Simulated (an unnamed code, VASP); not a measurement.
The cost of calculations on CaF2

The system is a periodic cell of composition CaF2. A relaxation of cell and atoms at the r²SCAN+rVV10 level (6 atoms, 4×4×6 k mesh) needed 27 s in the unnamed code, on 2 threads of an AMD EPYC 7R13 (Zen 3).

Starting cell: 6 atoms, edges of 5.145, 5.164 and 3.542 Å, angles of 90°, 15.68 Å³ per atom. Relaxation of cell and atoms, run with the unnamed code. Settings: plane waves to 500 eV with PAW; a 4×4×6 k mesh; no spin polarisation. r²SCAN+rVV10 took 27 s on 2 threads of an AMD EPYC 7R13 (Zen 3). Result: relaxed volume 15.66 Å³/atom, gap 7.53 eV.

Another cell: 6 atoms, space group Pnnm, edges of 5.094, 5.362 and 3.589 Å, angles of 90°, 16.34 Å³ per atom. Single point with forces and stress, run with VASP 6.6.1. Settings: plane waves to 520 eV with PAW (Ca_sv, F); a 3×2×4 k mesh; no spin polarisation; PBE with 1 MPI rank on an AMD EPYC 7R13 (Zen 3). Result: gap 6.75 eV, pressure 0.4 GPa, largest force 0.010 eV/Å.

The r²SCAN+rVV10 run was launched with:
    dft run input.yaml --threads 2 --pin off --max-ram 29491MiB --backend cpu --events-out ev --progress --plain --runs-dir out

Times are wall-clock times, each measured once on a shared host, where other jobs can slow it. The unnamed code was a development build of December 2026, and later builds may differ in speed. Gaps are read on the k mesh, which can miss the band edges. Results belong to these settings; their convergence is not shown here.
